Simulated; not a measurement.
# IrSn4 at 2 levels of theory: results, times and hardware

The system is a crystal of composition IrSn4. A run at the r²SCAN level (10 atoms, 8×8×6 k mesh) needed 3.1 min, on 4 threads of an AMD EPYC 7R43 (Zen 3). Every run below took under five minutes.

Cell: 10 atoms, space group Ccce, edges of 6.636, 6.636 and 6.422 Å, angles of 90°, 90° and 122.3°, 23.90 Å³ per atom. Single points with forces, stress, bands on a path, DOS, Bader charges, populations and fields on a grid, run with an electronic-structure code. Settings: an 8×8×6 k mesh; no spin polarisation. Each one ran with 4 threads of an AMD EPYC 7R43 (Zen 3).
- PBE (plane waves to 420 eV with PAW): 2.3 min; no gap, pressure 0.0 GPa, largest force 0.006 eV/Å
- r²SCAN (plane waves to 500 eV with PAW): 3.1 min; no gap, pressure −2.6 GPa, largest force 0.122 eV/Å

No cost ratio is given, since the runs differ in settings.

The r²SCAN run was launched with `dft run input.yaml --threads 4 --pin off --max-ram 8192MiB --backend cpu --events-out ev --progress --plain --runs-dir out`.

Times are wall-clock times, each measured once on a shared host, where other jobs can slow it. The program was a development build of December 2026, and later builds may differ in speed. The results hold for the settings shown, and need not be converged.
